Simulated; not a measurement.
# What HF and r²SCAN cost for C2H5BGa

C2H5BGa has 9 atoms, and is taken here with a charge of +1 and with spin multiplicity 1. A run at the r²SCAN-D4/def2-SVP level (99 basis functions) finished in 1.9 s, on 2 threads of an Arm Neoverse V1. Every run below took under ten seconds.

Neighbour distances: C–C 1.35 Å, B–C 1.54 Å, C–H 1.09 Å, B–H 1.16 to 1.18 Å. No bond of normal length joins C2H5B and Ga, which come within 2.69 Å. Single points, run with an electronic-structure code. Each run used 2 threads of an Arm Neoverse V1.

| Method | Basis | Energy (hartree) | Wall time | Notes |
| --- | --- | --- | --- | --- |
| r²SCAN-D4 | def2-SVP (99 functions) | −2028.21155 | 1.9 s | no search from other starts |
| HF | STO-3G (38 functions) | −2002.67641 | 0.95 s |  |

No cost ratio is given, since the runs differ in settings.

The r²SCAN-D4/def2-SVP run was launched with `dft run input.yaml --threads 2 --pin off --max-ram 4350MiB --events-out events.jsonl --progress --plain --runs-dir runs`.

Each time is the wall time of a single run on a host shared with other jobs, which makes it rough. The program was a development build of December 2026, and later builds may differ in speed. Unless noted, its times include a search for a lower state from other starts. The results hold for the settings shown, and need not be converged.
